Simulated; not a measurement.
# K2PdTe2 at 5 levels of theory: results, times and hardware

The system is a crystal of composition K2PdTe2. A run at the HSE06 level (5 atoms, 4×4×4 k mesh) finished in 3.1 min, on 4 threads of an Arm Neoverse V1. Every run below took under five minutes.

Cell: 5 atoms, space group Immm, edges of 6.801 Å, angles of 145.6°, 108.6° and 81.7°, 32.81 Å³ per atom. Single points with forces, stress and bands on a path, run with an electronic-structure code. Settings: no spin polarisation. Each one ran with 4 threads of an Arm Neoverse V1.
- PBE (plane waves to 420 eV with PAW; 8×8×8 mesh): 14 s; gap 0.47 eV, pressure 0.8 GPa, largest force 0.061 eV/Å
- r²SCAN (plane waves to 500 eV with PAW; 8×8×8 mesh; also fields on a grid): 28 s; gap 0.66 eV, pressure 0.0 GPa, largest force 0.001 eV/Å
- HSE06 (plane waves to 420 eV with PAW; 4×4×4 mesh; also fields on a grid): 3.1 min; gap 0.93 eV, pressure −0.1 GPa, largest force 0.142 eV/Å
- PBE0 (plane waves to 420 eV with PAW; 4×4×4 mesh; also fields on a grid): 3.1 min; gap 1.54 eV, pressure −0.1 GPa, largest force 0.139 eV/Å

No ratio to PBE is drawn for r²SCAN, HSE06 or PBE0, since the runs differ in settings.

Starting cell: 5 atoms, space group Immm, edges of 6.873 Å, angles of 145.6°, 109.3° and 81°, 33.76 Å³ per atom. Relaxations of cell and atoms, computed with an electronic-structure code. Settings: a 6×6×6 k mesh; no spin polarisation. Each run used 4 threads of an Arm Neoverse V1.
- LDA (plane waves to 420 eV with PAW): 28 s; relaxed volume 30.07 Å³/atom, gap 0.45 eV
- r²SCAN (plane waves to 500 eV with PAW): 48 s; relaxed volume 32.81 Å³/atom, gap 0.80 eV

No cost ratio is given, since the runs differ in settings.

The HSE06 run was launched with `dft run input.yaml --threads 4 --pin off --max-ram 5529MiB --backend cpu --events-out ev --progress --plain --runs-dir out`.

Each time is the wall time of a single run on a host shared with other jobs, which makes it rough. The program was a development build of December 2026, and later builds may differ in speed. Gaps are read on the k mesh, which can miss the band edges. Results belong to these settings; their convergence is not shown here.
